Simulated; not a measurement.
# The cost of calculations on C6H5Cl2N

C6H5Cl2N (SMILES C=C(C#N)C(=C)C(Cl)Cl) has 14 atoms, and is taken here as neutral and with spin multiplicity 1. A run at the CCSD(T)/def2-SVP level (159 basis functions) finished in 60 s, on 4 threads of an Arm Neoverse V1. Every run below took under five minutes.

Neighbour distances: C–Cl 1.80 Å, C–N 1.17 Å, C–C 1.35 to 1.51 Å, C–H 1.10 Å. Single points, computed with an electronic-structure code. Hardware for each run: 4 threads of an Arm Neoverse V1.
- MP2 (def2-TZVPP, 371 functions; 17 frozen orbitals): 19 s; energy −1205.14786 hartree, correlation energy −1.52465 hartree
- CCSD(T) (def2-SVP, 159 functions; 17 frozen orbitals): 60 s; energy −1204.31778 hartree, correlation energy −1.33001 hartree

No cost ratio is given, since the runs differ in settings.

Another geometry was used too. Neighbour distances: C–Cl 1.78 to 1.79 Å, C–N 1.15 Å, C–C 1.33 to 1.50 Å, C–H 1.08 to 1.09 Å. Single point, computed with an electronic-structure code. Settings: def2-SVP (159 functions); no search from other starts. r²SCAN-D4 took 2.8 s on 4 threads of an Arm Neoverse V1. Result: energy −1205.99823 hartree.

The CCSD(T)/def2-SVP run was launched with `dft run input.yaml --threads 4 --pin off --max-ram 7830MiB --events-out events.jsonl --progress --plain --runs-dir runs`.

Each time is the wall time of a single run on a shared host, where other jobs can slow it. The program was a development build of December 2026, and later builds may differ in speed. Unless noted, its times include a search for a lower state from other starts. The results hold for the settings shown, and need not be converged.
